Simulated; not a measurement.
Na3Cl3 at 6 levels of theory: results, times and hardware

Na3Cl3 has 6 atoms, and is taken here with a charge of +1 and with spin multiplicity 2. A run at the CCSD(T)/def2-SVP level (99 basis functions) needed 42 s, on 4 threads of an Intel Xeon at 2.5 GHz, building on an earlier run.

Neighbour distances: Na–Cl 2.58 to 2.71 Å, Na–Na 3.64 to 4.04 Å. Single points, run with an electronic-structure code. Settings: unrestricted; no search from other starts; started from an earlier run. Hardware for each run: 4 threads of an Intel Xeon at 2.5 GHz.

Method     Basis                      Energy (hartree)  Correlation energy (hartree)  Wall time  Notes
BLYP-D4    def2-TZVP (207 functions)  −1867.56858       –                             12 s
revPBE-D4  def2-TZVP (207 functions)  −1867.19079       –                             9.5 s
r²SCAN-D4  def2-TZVP (207 functions)  −1867.38787       –                             21 s
PBE0-D4    def2-TZVP (207 functions)  −1866.80273       –                             23 s
MP2        def2-TZVP (207 functions)  −1865.22859       −1.07002                      21 s       18 frozen orbitals
CCSD(T)    def2-SVP (99 functions)    −1863.99845       −0.46354                      42 s       18 frozen orbitals

No ratio to BLYP-D4/def2-TZVP is drawn for the higher levels, because of different settings or a start from an earlier run.

The CCSD(T)/def2-SVP run was launched with:
    dft run in.yaml --threads 4 --pin off --events-out ev --progress --plain --max-ram 4787MiB

Each time is the wall time of a single run on a host shared with other jobs, which makes it rough. The program was a development build of December 2026, and later builds may differ in speed. The results hold for the settings shown, and need not be converged.
